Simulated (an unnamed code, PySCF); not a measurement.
# The cost of calculations on C3H5Cl3

C3H5Cl3 (SMILES ClCCC(Cl)Cl) has 11 atoms, and is taken here as neutral and with spin multiplicity 1. A run at the CCSD(T)/def2-SVP level (121 basis functions) needed 26 s in the unnamed code, on 2 threads of an Intel Xeon at 2.5 GHz (Skylake/Cascade Lake).

Neighbour distances: C–Cl 1.78 to 1.79 Å, C–C 1.52 Å, C–H 1.09 Å. TDDFT calculations with polarisability, run with PySCF 2.14.0 (with in-house routines). Settings: density fitting. Hardware for each run: 1 thread of an Arm Neoverse V1.
- B97-D (aug-cc-pVDZ, 195 functions; 1 singlet; Tamm–Dancoff): lowest singlet excitation 6.14 eV, HOMO–LUMO gap 6.03 eV
- PBE0 (def2-SVPD, 181 functions; 6 singlets and 2 triplets): lowest singlet excitation 6.96 eV, HOMO–LUMO gap 8.43 eV

Another geometry was used too. Neighbour distances: C–Cl 1.82 to 1.83 Å, C–C 1.53 Å, C–H 1.10 to 1.11 Å. Single points, computed with the unnamed code. Hardware for each run: 2 threads of an Intel Xeon at 2.5 GHz (Skylake/Cascade Lake).
- MP2 (def2-TZVPP, 289 functions; 18 frozen orbitals): 21 s; energy −1496.17581 hartree, correlation energy −1.08628 hartree
- CCSD(T) (def2-SVP, 121 functions; 18 frozen orbitals): 26 s; energy −1495.40354 hartree, correlation energy −0.91966 hartree

No ratio is drawn from the two times, since the runs differ in settings.

Neighbour distances: C–Cl 1.78 to 1.79 Å, C–C 1.52 Å, C–H 1.09 Å. Single point, run with the unnamed code. Settings: def2-SVP (121 functions); no search from other starts. r²SCAN-D4 took 4.2 s on 2 threads of an Intel Xeon at 2.5 GHz (Skylake/Cascade Lake). Result: energy −1497.25477 hartree.

The CCSD(T)/def2-SVP run was launched with `dft run input.yaml --threads 2 --pin off --max-ram 4350MiB --events-out events.jsonl --progress --plain --runs-dir runs`.

Each time is the wall time of a single run on a shared host, where other jobs can slow it. The times of the unnamed code are those of a development build of December 2026. Unless noted, its times include a search for a lower state from other starts. The results hold for the settings shown, and need not be converged.
